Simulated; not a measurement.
# The cost of calculations on C5H3ClO

C5H3ClO (SMILES O=C=C1C=CC1Cl) has 10 atoms, and is taken here as neutral and with spin multiplicity 1. A run at the CCSD(T)/def2-SVP level (117 basis functions) finished in 19 s, on 2 threads of an Arm Neoverse V1.

Neighbour distances: C–Cl 1.80 Å, C–O 1.17 Å, C–C 1.32 to 1.54 Å, C–H 1.09 to 1.10 Å. Single points, run with an electronic-structure code. Each run used 2 threads of an Arm Neoverse V1.

| Method | Basis | Energy (hartree) | Correlation energy (hartree) | Wall time | Notes |
| --- | --- | --- | --- | --- | --- |
| MP2 | def2-TZVPP (270 functions) | −726.64429 | −1.18787 | 10 s | 11 frozen orbitals |
| CCSD(T) | def2-SVP (117 functions) | −726.02412 | −1.03159 | 19 s | 11 frozen orbitals |

No cost ratio is given, since the runs differ in settings.

Another geometry was used too. Neighbour distances: C–Cl 1.77 Å, C–O 1.16 Å, C–C 1.29 to 1.54 Å, C–H 1.07 to 1.09 Å. Single point, computed with an electronic-structure code. Settings: def2-SVP (117 functions); no search from other starts. r²SCAN-D4 took 2.5 s on 2 threads of an Arm Neoverse V1. Result: energy −727.14096 hartree.

The CCSD(T)/def2-SVP run was launched with `dft run input.yaml --threads 2 --pin off --max-ram 4350MiB --events-out events.jsonl --progress --plain --runs-dir runs`.

Each time is the wall time of a single run on a host shared with other jobs, which makes it rough. The times of the program are those of a development build of December 2026. Unless noted, its times include a search for a lower state from other starts. Results belong to these settings; their convergence is not shown here.
